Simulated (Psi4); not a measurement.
# The cost of calculations on BNH3O2

BNH3O2 (SMILES [NH]B(O)O) has 7 atoms, and is taken here as neutral and with spin multiplicity 4, which need not be its ground state. A run at the MP3/6-311+G** level (106 basis functions) finished in 8.4 s in Psi4, on 1 thread of an Intel Xeon 6975P-C (Granite Rapids).

Neighbour distances: B–O 1.35 to 1.38 Å, B–N 1.40 Å, O–H 0.96 Å, N–H 1.00 Å. Single points, computed with Psi4 1.11. Settings: 6-311+G** (106 functions); unrestricted. Hardware for each run: 1 thread of an Intel Xeon 6975P-C (Granite Rapids).
- DSD-PBEP86 (4 frozen orbitals): 25 s; energy −231.33180 hartree
- MP3 (4 frozen orbitals): 8.4 s; energy −231.17586 hartree, correlation energy −0.61301 hartree

On like hardware and at like settings, MP3 took about 0.34 times as long as DSD-PBEP86. A ratio under one can come from fewer iterations or a quieter host.

The MP3 run was launched with `python job.py`.

Times are wall-clock times, each measured once on a host shared with other jobs, which makes it rough. The results hold for the settings shown, and need not be converged.
